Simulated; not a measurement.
# C4H5N3 at 2 levels of theory: results, times and hardware

C4H5N3 (SMILES C=Cn1nccn1) has 12 atoms, and is taken here as neutral and with spin multiplicity 1. A run at the r²SCAN-D4/def2-SVP level (123 basis functions) needed 2.2 s, on 2 threads of an AMD EPYC 7R43 (Zen 3).

Neighbour distances: N–N 1.32 Å, C–N 1.32 to 1.39 Å, C–C 1.32 to 1.40 Å, C–H 1.07 to 1.08 Å. Single points, computed with an electronic-structure code. Hardware for each run: 2 threads of an AMD EPYC 7R43 (Zen 3).

| Method | Basis | Energy (hartree) | Wall time | Notes |
| --- | --- | --- | --- | --- |
| r²SCAN-D4 | def2-SVP (123 functions) | −319.21508 | 2.2 s | no search from other starts |
| HF | STO-3G (40 functions) | −313.65924 | 0.26 s |  |

No ratio is drawn from the two times, since the runs differ in settings.

The r²SCAN-D4/def2-SVP run was launched with `dft run input.yaml --threads 2 --pin off --max-ram 4350MiB --events-out events.jsonl --progress --plain --runs-dir runs`.

Times are wall-clock times, each measured once on a host shared with other jobs, which makes it rough. The times of the program are those of a development build of December 2026. Unless noted, its times include a search for a lower state from other starts. Results belong to these settings; their convergence is not shown here.
